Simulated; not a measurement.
What PBE and CCSD(T) cost for ReO2

ReO2 has 3 atoms, and is taken here with a charge of −1 and with spin multiplicity 3, which need not be its ground state. A run at the CCSD(T)/def2-TZVPPD level (139 basis functions) finished in 15 s, on 4 threads of an Arm Neoverse V2, building on an earlier run. Every run below took under a minute.

Neighbour distances: Re–O 1.74 Å. Single points, run with an electronic-structure code. Settings: unrestricted; core potential; started from an earlier run. Hardware for each run: 4 threads of an Arm Neoverse V2.

Method      Basis                        Energy (hartree)  Correlation energy (hartree)  Wall time  Notes
PBE-D4      def2-TZVPD (123 functions)   −228.80380        –                             1.1 s      no search from other starts
B97M-V      def2-TZVPD (123 functions)   −228.83033        –                             3.5 s      no search from other starts
r²SCAN-D4   def2-TZVPD (123 functions)   −228.86654        –                             2.5 s      no search from other starts
HF          def2-TZVPD (123 functions)   −227.35041        –                             0.95 s     no search from other starts
PBE0-D4     def2-TZVPD (123 functions)   −228.71505        –                             2.3 s
r²SCAN0-D4  def2-TZVPD (123 functions)   −228.75818        –                             3.3 s      no search from other starts
ωB97X-V     def2-TZVPD (123 functions)   −228.78338        –                             5.5 s      no search from other starts
B2PLYP      def2-TZVPD (123 functions)   −228.65831        –                             2.0 s      2 frozen orbitals; no search from other starts
MP2         def2-TZVPD (123 functions)   −228.27518        −0.92477                      0.85 s     2 frozen orbitals; no search from other starts
RPA@PBE     def2-TZVPD (123 functions)   −228.57526        −1.29303                      1.8 s      2 frozen orbitals; no search from other starts
CCSD(T)     def2-TZVPPD (139 functions)  −228.37090        −1.01362                      15 s       2 frozen orbitals; no search from other starts

No ratio to PBE-D4/def2-TZVPD is drawn for the higher levels, because of different settings or a start from an earlier run. The highest filled level lies above zero in at least one run, where the extra charge is then held only by the finite basis.

The CCSD(T)/def2-TZVPPD run was launched with:
    dft run in.yaml --threads 4 --pin off --events-out ev --progress --plain --max-ram 3916MiB

Each time is the wall time of a single run on a host shared with other jobs, which makes it rough. The program was a development build of December 2026, and later builds may differ in speed. Unless noted, its times include a search for a lower state from other starts. Results belong to these settings; their convergence is not shown here.
